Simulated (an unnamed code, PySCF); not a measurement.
# What CCSD(T) cost for CH3BBr2

CH3BBr2 (SMILES CB(Br)Br) has 7 atoms, and is taken here as neutral and with spin multiplicity 1. A run at the CCSD(T)/def2-TZVPP level (200 basis functions) needed 1.9 min in the unnamed code, on 4 threads of an Arm Neoverse V1.

Neighbour distances: B–Br 1.91 Å, B–C 1.55 Å, C–H 1.09 to 1.10 Å. Single points, computed with the unnamed code. Hardware for each run: 4 threads of an Arm Neoverse V1.

| Method | Basis | Energy (hartree) | Correlation energy (hartree) | HOMO–LUMO gap (eV) | Dipole (D) | Wall time | Notes |
| --- | --- | --- | --- | --- | --- | --- | --- |
| LDA | def2-TZVPP (200 functions) | −5205.40023 | – | 4.39 | – | 1.1 s |  |
| BLYP-D4 | def2-TZVPP (200 functions) | −5213.20144 | – | 4.48 | – | 1.8 s |  |
| B97M-V | def2-TZVPP (200 functions) | −5212.26826 | – | 5.27 | – | 9.0 s |  |
| r²SCAN-D4 | def2-TZVPP (200 functions) | −5213.10902 | – | 5.08 | 1.45 | 4.5 s | also forces |
| CAM-B3LYP-D4 | def2-TZVPP (200 functions) | −5213.39076 | – | 9.11 | – | 3.3 s |  |
| HSE06-D4 | def2-TZVPP (200 functions) | −5212.50798 | – | 5.87 | – | 3.2 s |  |
| PBE0-D4 | def2-TZVPP (200 functions) | −5212.50368 | – | 6.65 | – | 2.9 s |  |
| B2PLYP | def2-TZVPP (200 functions) | −5212.34737 | – | – | – | 4.8 s | 20 frozen orbitals |
| MP2 | def2-QZVPP (382 functions) | −5210.81934 | −1.48024 | – | – | 18 s | 20 frozen orbitals |
| RPA@PBE | def2-TZVPP (200 functions) | −5210.46899 | −1.28072 | – | – | 3.9 s | 20 frozen orbitals |
| CCSD(T) | def2-TZVPP (200 functions) | −5210.12123 | −0.88332 | – | – | 1.9 min | 20 frozen orbitals |

On like hardware and at like settings, B2PLYP/def2-TZVPP took about 4.4 times as long as LDA/def2-TZVPP, RPA@PBE/def2-TZVPP about 3.5 times and CCSD(T)/def2-TZVPP about 100 times. No ratio to LDA/def2-TZVPP is drawn for r²SCAN-D4/def2-TZVPP or MP2/def2-QZVPP, since the runs differ in settings.

Another geometry was used too. Neighbour distances: B–Br 1.91 Å, B–C 1.55 Å, C–H 1.09 to 1.10 Å. No bond of normal length joins CH2BBr2 and H, which come within 2.41 Å. The geometry need not be a minimum. Single points, run with PySCF 2.14.0. Settings: 6-31G* (98 functions). Each one ran with 1 thread of an Arm Neoverse V2.

| Method | Energy (hartree) | Correlation energy (hartree) | HOMO–LUMO gap (eV) | Dipole (D) | Notes |
| --- | --- | --- | --- | --- | --- |
| PBE | −5211.50000 | – | 2.01 | 1.35 |  |
| r²SCAN | −5212.27573 | – | 2.25 | 1.44 |  |
| PBE0 | −5211.67674 | – | 3.70 | 1.47 |  |
| B2PLYP | −5211.48695 | – | – | – | 20 frozen orbitals |
| CCSD(T) | −5209.18193 | −0.80613 | – | – | 20 frozen orbitals |

The CCSD(T)/def2-TZVPP run was launched with `dft run in.yaml --threads 4 --pin off --events-out ev --progress --plain --max-ram 10444MiB`.

Times are wall-clock times, each measured once on a host shared with other jobs, which makes it rough. The times of the unnamed code are those of a development build of December 2026. Unless noted, its times include a search for a lower state from other starts. Results belong to these settings; their convergence is not shown here.
